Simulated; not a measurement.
# ZrN3H8OF: results and run times by method

ZrN3H8OF has 14 atoms, and is taken here as neutral and with spin multiplicity 1. A geometry optimisation at the B3LYP-D4/def2-SVP level (141 basis functions) needed 53 s, on 4 threads of an Arm Neoverse V2. Every run below took under five minutes.

Neighbour distances at the start include: Zr–F 1.93 Å, Zr–O 2.03 Å, Zr–N 2.04 to 2.05 Å, O–H 0.96 Å. No bond of normal length joins ZrN2H5OF and NH3, which come within 2.21 Å. Geometry optimisation, run with an electronic-structure code. Settings: def2-SVP (141 functions); core potential. B3LYP-D4 took 53 s on 4 threads of an Arm Neoverse V2. Result: energy −391.19411 hartree, dipole 2.95 D.

Neighbour distances at the start include: Zr–F 1.96 Å, Zr–O 1.92 Å, Zr–N 2.04 Å, O–H 0.96 Å. No bond of normal length joins ZrN2H5OF and NH3, which come within 2.12 Å. Geometry optimisation, computed with an electronic-structure code. Settings: def2-SVP (141 functions); core potential. PBE0-D4 took 68 s on 4 threads of an Arm Neoverse V2. Result: energy −390.80323 hartree, dipole 3.30 D.

The B3LYP-D4 run was launched with `dft run input.yaml --threads 4 --pin off --max-ram 5120MiB --backend cpu --events-out ev --progress --plain --runs-dir out`.

Times are wall-clock times, each measured once on a host shared with other jobs, which makes it rough. The times of the program are those of a development build of December 2026. Unless noted, its times include a search for a lower state from other starts. The results hold for the settings shown, and need not be converged.
